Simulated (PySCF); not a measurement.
# C3H8O5S: results and run times by method

C3H8O5S (SMILES COCOCS(=O)(=O)O) has 17 atoms, and is taken here as neutral and with spin multiplicity 1. A TDDFT calculation at the PBE0/def2-SVPD level (266 basis functions) finished in 53 s in PySCF, on 1 thread of an Arm Neoverse V2. Every run below took under a minute.

Neighbour distances include: S–O 1.42 to 1.61 Å, C–S 1.83 Å, C–O 1.38 to 1.41 Å, O–H 0.96 Å. TDDFT calculations with polarisability, run with PySCF 2.14.0 (with in-house routines). Settings: density fitting. Each one ran with 1 thread of an Arm Neoverse V2.
- PBE (6-31G*, 146 functions; 1 singlet; continuum solvent, chloroform): 16 s; lowest singlet excitation 6.47 eV, HOMO–LUMO gap 6.44 eV
- PBE0 (def2-SVPD, 266 functions; 6 singlets and 2 triplets): 53 s; lowest singlet excitation 7.05 eV, HOMO–LUMO gap 8.02 eV

No ratio is drawn from the two times, since the runs differ in settings.

Each time is the wall time of a single run on a shared host, where other jobs can slow it. The results hold for the settings shown, and need not be converged.
